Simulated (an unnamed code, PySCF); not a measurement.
# What r²SCAN and CCSD(T) cost for C4H10Ge

C4H10Ge (SMILES C[C]1([GeH3])CC1) has 15 atoms, and is taken here as neutral and with spin multiplicity 1. A run at the CCSD(T)/def2-SVP level (138 basis functions) finished in 17 s in the unnamed code, on 2 threads of an Intel Xeon 6975P-C (Granite Rapids).

Neighbour distances: Ge–C 1.96 Å, C–C 1.51 to 1.52 Å, Ge–H 1.55 Å, C–H 1.10 to 1.11 Å. Single points, computed with the unnamed code. Each one ran with 2 threads of an Intel Xeon 6975P-C (Granite Rapids).
- MP2 (def2-TZVPP, 312 functions; 13 frozen orbitals): 12 s; energy −2233.62765 hartree, correlation energy −0.95606 hartree
- CCSD(T) (def2-SVP, 138 functions; 13 frozen orbitals): 17 s; energy −2233.12941 hartree, correlation energy −0.88766 hartree

No ratio is drawn from the two times, since the runs differ in settings.

Another geometry was used too. Neighbour distances: Ge–C 1.95 Å, C–C 1.50 to 1.51 Å, Ge–H 1.54 Å, C–H 1.09 to 1.10 Å. TDDFT calculation with polarisability, run with PySCF 2.14.0 (with in-house routines). Settings: def2-SVPD (198 functions); density fitting; continuum solvent, dichloromethane; B3LYP (6 singlets). Result: lowest singlet excitation 6.97 eV, HOMO–LUMO gap 7.80 eV.

Another geometry was used too. Neighbour distances: Ge–C 1.96 Å, C–C 1.49 to 1.51 Å, Ge–H 1.50 Å, C–H 1.08 to 1.09 Å. Single point, run with the unnamed code. Settings: def2-SVP (138 functions); no search from other starts. r²SCAN-D4 took 1.7 s on 4 threads of an Arm Neoverse V1. Result: energy −2234.92346 hartree.

The CCSD(T)/def2-SVP run was launched with `dft run input.yaml --threads 2 --pin off --max-ram 5220MiB --events-out events.jsonl --progress --plain --runs-dir runs`.

Times are wall-clock times, each measured once on a host shared with other jobs, which makes it rough. The times of the unnamed code are those of a development build of December 2026. Unless noted, its times include a search for a lower state from other starts. The results hold for the settings shown, and need not be converged.
